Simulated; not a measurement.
# What LDA and CCSD(T) cost for C3H8Zn

C3H8Zn (SMILES C[CH](C)[ZnH]) has 12 atoms, and is taken here as neutral and with spin multiplicity 1. A run at the CCSD(T)/def2-TZVPP level (269 basis functions) finished in 3.0 min, on 4 threads of an Arm Neoverse V2. Every run below took under five minutes.

Neighbour distances: Zn–C 1.97 Å, C–C 1.53 Å, Zn–H 1.55 Å, C–H 1.09 to 1.10 Å. Single points, run with an electronic-structure code. Hardware for each run: 4 threads of an Arm Neoverse V2.

| Method | Basis | Energy (hartree) | Correlation energy (hartree) | HOMO–LUMO gap (eV) | Dipole (D) | Wall time | Notes |
| --- | --- | --- | --- | --- | --- | --- | --- |
| LDA | def2-TZVPP (269 functions) | −1894.50538 | – | 4.47 | – | 1.3 s |  |
| revPBE-D4 | def2-TZVPP (269 functions) | −1898.41697 | – | 4.59 | – | 2.0 s |  |
| B97M-V | def2-TZVPP (269 functions) | −1898.19627 | – | 4.85 | – | 9.0 s |  |
| r²SCAN-D4 | def2-TZVPP (269 functions) | −1898.45692 | – | 5.12 | 0.58 | 4.5 s | also forces |
| HSE06-D4 | def2-TZVPP (269 functions) | −1898.14263 | – | 5.60 | – | 3.3 s |  |
| PBE0-D4 | def2-TZVPP (269 functions) | −1898.15283 | – | 6.35 | – | 2.9 s |  |
| ωB97X-V | def2-TZVPP (269 functions) | −1898.34443 | – | 10.32 | – | 8.0 s |  |
| B2PLYP | def2-TZVPP (269 functions) | −1898.14662 | – | – | – | 5.5 s | 12 frozen orbitals |
| MP2 | def2-QZVPP (511 functions) | −1897.24239 | −1.12577 | – | – | 23 s | 12 frozen orbitals |
| RPA@PBE | def2-TZVPP (269 functions) | −1897.58248 | −1.57899 | – | – | 4.8 s | 12 frozen orbitals |
| CCSD(T) | def2-TZVPP (269 functions) | −1897.15593 | −1.08616 | – | – | 3.0 min | 12 frozen orbitals |

On like hardware and at like settings, B2PLYP/def2-TZVPP took about 4.2 times as long as LDA/def2-TZVPP, RPA@PBE/def2-TZVPP about 3.7 times and CCSD(T)/def2-TZVPP about 140 times. No ratio to LDA/def2-TZVPP is drawn for r²SCAN-D4/def2-TZVPP or MP2/def2-QZVPP, since the runs differ in settings.

The CCSD(T)/def2-TZVPP run was launched with `dft run in.yaml --threads 4 --pin off --events-out ev --progress --plain --max-ram 10444MiB`.

Times are wall-clock times, each measured once on a host shared with other jobs, which makes it rough. The times of the program are those of a development build of December 2026. Unless noted, its times include a search for a lower state from other starts. The results hold for the settings shown, and need not be converged.
